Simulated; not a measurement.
# Ga32Sb33: results and run times by method

The system is a supercell of composition Ga32Sb33 with a charge of −3 per cell. A run at the HSE06 level (65 atoms, 1×1×1 shifted k mesh) took 56 s, on one NVIDIA GB200 GPU and 8 threads of an Arm Neoverse V2. Every run below took under a minute.

Cell: 65 atoms, edges of 12.227 Å, angles of 90°, 28.12 Å³ per atom. Single point with forces, populations and analysis of states, run with an electronic-structure code. Settings: plane waves to 420 eV with PAW; a 1×1×1 shifted k mesh; no spin polarisation; symmetry off. HSE06 took 56 s on one NVIDIA GB200 GPU and 8 threads of an Arm Neoverse V2. Result: largest force 0.236 eV/Å.

At one k point in this cell, the results of HSE06 may be off.

Starting cell: 65 atoms, edges of 12.227 Å, angles of 90°, 28.12 Å³ per atom. Its atoms' positions may differ from those above. Relaxation of the atoms, run with an electronic-structure code. Further output: populations. Settings: plane waves to 420 eV with PAW; a 1×1×1 shifted k mesh; no spin polarisation; symmetry off. PBEsol took 16 s on one NVIDIA GB200 GPU and 8 threads of an Arm Neoverse V2. Result: gap 0.50 eV.

The HSE06 run was launched with `dft run in.yaml --threads 8 --pin off --max-ram 118750MiB --runs-dir r --events-out ev --progress --plain --backend cuda --devices 0, --max-vram 170GiB`.

Each time is the wall time of a single run on a host shared with other jobs, which makes it rough. Other jobs may have used the GPU too. The times of the program are those of a development build of December 2026. Gaps lie between the cell's highest filled and lowest empty level on the k mesh. Results belong to these settings; their convergence is not shown here.
